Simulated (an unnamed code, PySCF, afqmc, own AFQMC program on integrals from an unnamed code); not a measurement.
# H2Cl: results and run times by method

H2Cl has 3 atoms, and is taken here as neutral and with spin multiplicity 2. A run at the CCSDT(Q)/cc-pVTZ level (62 basis functions) took 54 s in the unnamed code, on 1 thread of an Intel Xeon Platinum 8375C (Ice Lake).

Neighbour distances: H–H 0.75 Å. No bond of normal length joins H2 and Cl, which come within 1.67 Å. The geometry need not be a minimum. Single points, computed with the unnamed code.

| Method | Basis | Energy (hartree) | Correlation energy (hartree) | Wall time | Hardware | Notes |
| --- | --- | --- | --- | --- | --- | --- |
| LDA | cc-pVTZ (62 functions) | −459.80347 | – | 0.66 s | 1 thread, Intel Xeon Platinum 8375C (Ice Lake) | unrestricted |
| PBE | cc-pVTZ (62 functions) | −461.13367 | – | 1.2 s | 1 thread, Intel Xeon Platinum 8375C (Ice Lake) | unrestricted |
| r²SCAN | cc-pVTZ (62 functions) | −461.29373 | – | 2.7 s | 1 thread, Intel Xeon Platinum 8375C (Ice Lake) | unrestricted |
| HF | cc-pVTZ (62 functions) | −460.59219 | – | 1.0 s | 1 thread, Intel Xeon Platinum 8375C (Ice Lake) | unrestricted |
| B3LYP | cc-pVTZ (62 functions) | −461.34939 | – | 0.78 s | 1 thread, Intel Xeon Platinum 8375C (Ice Lake) | unrestricted |
| PBE0 | cc-pVTZ (62 functions) | −461.17063 | – | 0.78 s | 1 thread, Intel Xeon Platinum 8375C (Ice Lake) | unrestricted |
| ωB97M-V | cc-pVTZ (62 functions) | −461.28727 | – | 3.6 s | 1 thread, Intel Xeon Platinum 8375C (Ice Lake) | unrestricted |
| B2PLYP | cc-pVTZ (62 functions) | −461.19145 | – | 1.2 s | 1 thread, Intel Xeon Platinum 8375C (Ice Lake) | 5 frozen orbitals; unrestricted |
| MP2 | 6-31G (17 functions) | −460.58717 | −0.04637 | 0.34 s | 1 thread, Intel Xeon Platinum 8488C (Sapphire Rapids) | 5 frozen orbitals; unrestricted |
| RPA@PBE | cc-pVTZ (62 functions) | −460.95598 | −0.38027 | 2.4 s | 1 thread, Intel Xeon Platinum 8375C (Ice Lake) | 5 frozen orbitals; unrestricted |
| MRCISD+Q(3,3) | 6-31G (17 functions) | −460.60023 | – | 0.49 s | 1 thread, Intel Xeon Platinum 8488C (Sapphire Rapids) | frozen core; restricted open-shell |
| CCSD(T) | cc-pVTZ (62 functions) | −460.83125 | −0.23905 | 2.6 s | 1 thread, Intel Xeon Platinum 8375C (Ice Lake) | 5 frozen orbitals; unrestricted |
| CCSDT | cc-pVDZ (28 functions) | −460.74602 | −0.17949 | 8.5 s | 1 thread, Intel Xeon Platinum 8375C (Ice Lake) | 5 frozen orbitals; restricted open-shell; also forces |
| CCSDT(Q) | cc-pVTZ (62 functions) | −460.83224 | −0.24003 | 54 s | 1 thread, Intel Xeon Platinum 8375C (Ice Lake) | 5 frozen orbitals; unrestricted |
| CCSDTQ | cc-pVDZ (28 functions) | −460.74624 | −0.17291 | 9.5 s | 1 × NVIDIA H100 + 2 threads, AMD EPYC 7R13 (Zen 3) | 5 frozen orbitals; unrestricted |
| full CI | cc-pVDZ (28 functions) | −460.74623 | – | 8.5 s | 1 × NVIDIA H100 + 2 threads, AMD EPYC 7R13 (Zen 3) | 5 frozen orbitals; restricted open-shell |

No ratio to PBE/cc-pVTZ is drawn for the higher levels, because of different hardware or settings or searches for a lower state. CCSDT(Q)/cc-pVTZ lies 0.99 millihartree below CCSD(T)/cc-pVTZ.

The geometry is the same as above. Single point, run with afqmc (an in-house AFQMC program). Settings: cc-pVTZ (62 functions); unrestricted; 9 correlated electrons; integrals made beforehand. AFQMC/CISD (phaseless, with the CISD trial state; statistical error 0.08 millihartree) result: energy −460.83182 hartree.

Another geometry was used too. Neighbour distances: Cl–H 1.29 Å. No bond of normal length joins HCl and H, which come within 3.38 Å. Single points, computed with PySCF 2.14.0 (with in-house routines). Settings: unrestricted. Hardware for each run: 1 thread of an Arm Neoverse V1.

| Method | Basis | Energy (hartree) | Correlation energy (hartree) | Dipole (D) | Notes |
| --- | --- | --- | --- | --- | --- |
| HF | aug-cc-pVTZ (96 functions) | −460.60675 | – | 1.22 | density fitting |
| CAM-B3LYP-D3(BJ) | ma-def2-TZVP (53 functions) | −461.33160 | – | 1.28 | density fitting |
| MP2 | aug-cc-pVTZ (96 functions) | −460.81493 | −0.20816 | – | 5 frozen orbitals |
| CCSD(T) | aug-cc-pVTZ (96 functions) | −460.84319 | −0.23641 | – | 5 frozen orbitals |

No ratio to HF/aug-cc-pVTZ is drawn for CAM-B3LYP-D3(BJ)/ma-def2-TZVP, MP2/aug-cc-pVTZ or CCSD(T)/aug-cc-pVTZ, since the runs differ in settings. MP2/aug-cc-pVTZ gives 88 % of the correlation energy of CCSD(T)/aug-cc-pVTZ.

The CCSDT(Q)/cc-pVTZ run was launched with `dft run in.yaml --threads 1 --pin off --events-out ev --progress --plain --max-ram 2393MiB`.

Each time is the wall time of a single run on a host shared with other jobs, which makes it rough. Other jobs may have used the GPU too. The unnamed code was a development build of December 2026, and later builds may differ in speed. Unless noted, its times include a search for a lower state from other starts. Results belong to these settings; their convergence is not shown here.
